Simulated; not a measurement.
Timings for Ge2SiH4: HF and r²SCAN

Ge2SiH4 (SMILES [SiH][GeH]=[GeH2]) has 7 atoms, and is taken here as neutral and with spin multiplicity 1. A run at the r²SCAN-D4/def2-SVP level (102 basis functions) needed 0.91 s, on 2 threads of an Intel Xeon 6975P-C (Granite Rapids). Every run below took under ten seconds.

Neighbour distances: Ge–Ge 2.41 Å, Ge–Si 2.36 Å, Ge–H 1.57 to 1.63 Å, Si–H 1.50 Å. Single points, run with an electronic-structure code. Each run used 2 threads of an Intel Xeon 6975P-C (Granite Rapids).

Method     Basis                     Energy (hartree)  HOMO–LUMO gap (eV)  Wall time  Notes
r²SCAN-D4  def2-SVP (102 functions)  −4445.14275       1.40                0.91 s     no search from other starts
HF         STO-3G (49 functions)     −4391.27322       –                   0.32 s

No cost ratio is given, since the runs differ in settings.

The r²SCAN-D4/def2-SVP run was launched with:
    dft run input.yaml --threads 2 --pin off --max-ram 4350MiB --events-out events.jsonl --progress --plain --runs-dir runs

Times are wall-clock times, each measured once on a shared host, where other jobs can slow it. The times of the program are those of a development build of December 2026. Unless noted, its times include a search for a lower state from other starts. The results hold for the settings shown, and need not be converged.
